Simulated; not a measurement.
# How long does r²SCAN take for YRe3?

The system is a crystal of composition YRe3. A run at the r²SCAN level (4 atoms, 8×8×8 k mesh) finished in 6.9 s, on 2 threads of an Arm Neoverse V2. Every run below took under ten seconds.

Cell: 4 atoms, space group Pm-3m, edges of 4.114 Å, angles of 90°, 17.41 Å³ per atom. Single points with forces, stress and populations, run with an electronic-structure code. Settings: an 8×8×8 k mesh; no spin polarisation. Hardware for each run: 2 threads of an Arm Neoverse V2.
- LDA (plane waves to 420 eV with PAW): 2.7 s; no gap, pressure −11.5 GPa
- PBEsol (plane waves to 420 eV with PAW): 2.6 s; no gap, pressure −7.2 GPa
- r²SCAN (plane waves to 500 eV with PAW; also fields on a grid): 6.9 s; no gap, pressure −2.8 GPa

No ratio to LDA is drawn for r²SCAN, since the runs differ in settings.

The r²SCAN run was launched with `dft run input.yaml --threads 2 --pin off --max-ram 2662MiB --backend cpu --events-out ev --progress --plain --runs-dir out`.

Times are wall-clock times, each measured once on a shared host, where other jobs can slow it. The program was a development build of December 2026, and later builds may differ in speed. The results hold for the settings shown, and need not be converged.
